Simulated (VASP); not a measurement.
# The cost of calculations on LiSe

The system is a crystal of composition LiSe. A run at the r²SCAN level (2 atoms, 11×11×11 k mesh) took 1.8 min in VASP, with 1 MPI rank on an Intel Xeon Platinum 8488C (Sapphire Rapids). Every run below took under five minutes.

Starting cell: 2 atoms, space group Fm-3m, edges of 3.714 Å, angles of 60°, 18.12 Å³ per atom. Relaxation of cell and atoms, run with VASP 6.6.1. Settings: plane waves to 750 eV with PAW (Li_sv, Se); a 6×6×6 k mesh; no spin polarisation. PBE took 27 s with 1 MPI rank on an Intel Xeon. Result: relaxed volume 18.28 Å³/atom, no gap.

Another cell: 2 atoms, space group Fm-3m, edges of 3.608 Å, angles of 60°, 16.60 Å³ per atom. Single point, run with VASP 6.6.1. Settings: plane waves to 830 eV with PAW (Li_sv, Se); an 11×11×11 k mesh; no spin polarisation. r²SCAN took 1.8 min with 1 MPI rank on an Intel Xeon Platinum 8488C (Sapphire Rapids). Result: no gap, pressure 4.0 GPa.

The time of r²SCAN includes a first step with PBE, which took 15 s.

Each step of the r²SCAN run was launched with `mpirun -np 1 vasp_std > vasp.out`.

Times are wall-clock times, each measured once on a host shared with other jobs, which makes it rough. The results hold for the settings shown, and need not be converged.
